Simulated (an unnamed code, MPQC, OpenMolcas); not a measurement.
# How long does CCSDT(Q) take for MgHBr?

MgHBr has 3 atoms, and is taken here as neutral and with spin multiplicity 1. A run at the CCSDT(Q)/cc-pVTZ level (91 basis functions) finished in 1.8 min in the unnamed code, on 1 thread of an Intel Xeon at 2.5 GHz.

Neighbour distances: Mg–Br 2.34 Å, Mg–H 1.69 Å. Single points, computed with the unnamed code.

| Method | Basis | Energy (hartree) | Correlation energy (hartree) | HOMO–LUMO gap (eV) | Wall time | Hardware | Notes |
| --- | --- | --- | --- | --- | --- | --- | --- |
| PBE | cc-pVTZ (91 functions) | −2774.42746 | – | 5.20 | 2.8 s | 1 thread, Intel Xeon at 2.5 GHz |  |
| r²SCAN | cc-pVTZ (91 functions) | −2774.90272 | – | – | 5.5 s | 1 thread, Intel Xeon at 2.5 GHz |  |
| HF | cc-pVTZ (91 functions) | −2772.72935 | – | – | 3.8 s | 1 thread, Intel Xeon at 2.5 GHz | unrestricted |
| B3LYP | cc-pVTZ (91 functions) | −2774.99878 | – | – | 4.4 s | 1 thread, Intel Xeon at 2.5 GHz |  |
| PBE0 | cc-pVTZ (91 functions) | −2774.53932 | – | 7.15 | 4.3 s | 1 thread, Intel Xeon at 2.5 GHz |  |
| ωB97M-V | cc-pVTZ (91 functions) | −2774.78677 | – | 10.67 | 11 s | 1 thread, Intel Xeon at 2.5 GHz |  |
| B2PLYP | cc-pVTZ (91 functions) | −2774.41414 | – | – | 6.0 s | 1 thread, Intel Xeon at 2.5 GHz | 19 frozen orbitals |
| MP2 | def2-mTZVP (53 functions) | −2772.80939 | −0.14881 | – | 1.5 s | 1 thread, Intel Xeon at 2.5 GHz | 19 frozen orbitals |
| RPA@PBE | cc-pVTZ (91 functions) | −2773.06983 | −0.36153 | – | 5.5 s | 1 thread, Intel Xeon at 2.5 GHz | 19 frozen orbitals |
| CCSD(T) | cc-pVTZ (91 functions) | −2772.96166 | −0.23231 | – | 6.0 s | 1 thread, Intel Xeon at 2.5 GHz | 19 frozen orbitals |
| CCSD(T) | def2-QZVPP (182 functions) | −2772.98712 | −0.25334 | – | 9.5 s | 1 thread, Intel Xeon 6975P-C (Granite Rapids) | 19 frozen orbitals |
| BCCD(T) | cc-pVTZ (91 functions) | −2772.96167 | −0.23232 | – | 6.5 s | 1 thread, Intel Xeon at 2.5 GHz | 19 frozen orbitals |
| CCSDT(Q) | cc-pVTZ (91 functions) | −2772.96245 | −0.23309 | – | 1.8 min | 1 thread, Intel Xeon at 2.5 GHz | 19 frozen orbitals |

With matching settings and hardware, RPA@PBE/cc-pVTZ took about 2.0 times as long as PBE/cc-pVTZ, CCSD(T)/cc-pVTZ about 2.1 times and CCSDT(Q)/cc-pVTZ about 39 times. No ratio to PBE/cc-pVTZ is drawn for MP2/def2-mTZVP or CCSD(T)/def2-QZVPP, since the runs differ in hardware or settings. CCSDT(Q)/cc-pVTZ lies 0.79 millihartree below CCSD(T)/cc-pVTZ.

Neighbour distances: Mg–Br 2.34 Å, Mg–H 1.69 Å. Single points, computed with the unnamed code.

| Method | Basis | Energy (hartree) | Correlation energy (hartree) | HOMO–LUMO gap (eV) | Wall time | Hardware | Notes |
| --- | --- | --- | --- | --- | --- | --- | --- |
| revPBE-D4 | def2-TZVPP (94 functions) | −2774.62820 | – | 5.27 | 0.55 s | 2 threads, AMD EPYC 7R13 (Zen 3) |  |
| CCSD(T) | def2-QZVPP (182 functions) | −2773.58289 | −0.84911 | – | 2.0 s | 1 × NVIDIA H100 + 2 threads, AMD EPYC 7R13 (Zen 3) | 10 frozen orbitals |

No cost ratio is given, since the runs differ in hardware and settings.

Another geometry was used too. Neighbour distances: Mg–Br 2.31 Å, Mg–H 1.56 Å. Single points, run with OpenMolcas 26.06. Each one ran with 1 thread of an Intel Xeon Platinum 8375C (Ice Lake).

| Method | Basis | Energy (hartree) | Correlation energy (hartree) | HOMO–LUMO gap (eV) | Dipole (D) | Notes |
| --- | --- | --- | --- | --- | --- | --- |
| PBE | cc-pVTZ (91 functions) | −2774.42355 | – | 5.41 | 1.55 | also forces |
| HF | def2-SVP (55 functions) | −2772.28346 | – | 12.37 | 1.61 | also forces |
| PBE0 | def2-SVP (55 functions) | −2774.09885 | – | 7.40 | 1.49 | also forces |
| MP2 | pcseg-1 (42 functions) | −2772.45895 | −0.14896 | – | – | 10 frozen orbitals |

The geometry is the same as just above. Single points with forces, run with MPQC 2.3.1. Settings: started from an earlier run. Each run used 1 thread of an Arm Neoverse V2.

| Method | Basis | Energy (hartree) | Correlation energy (hartree) | HOMO–LUMO gap (eV) | Notes |
| --- | --- | --- | --- | --- | --- |
| PBE | cc-pVTZ (91 functions) | −2774.42355 | – | 5.41 |  |
| HF | def2-SVP (55 functions) | −2772.28346 | – | 12.37 |  |
| PBE0 | def2-SVP (55 functions) | −2774.09885 | – | 7.40 |  |
| MP2 | pcseg-1 (42 functions) | −2772.45895 | −0.14896 | – | 10 frozen orbitals |

No ratio to PBE/cc-pVTZ is drawn for PBE0/def2-SVP or MP2/pcseg-1, since the runs differ in settings.

The CCSDT(Q)/cc-pVTZ run was launched with `dft run in.yaml --threads 1 --pin off --events-out ev --progress --plain --max-ram 2393MiB`.

Each time is the wall time of a single run on a host shared with other jobs, which makes it rough. Other jobs may have used the GPU too. The unnamed code was a development build of December 2026, and later builds may differ in speed. Unless noted, its times include a search for a lower state from other starts. The results hold for the settings shown, and need not be converged.
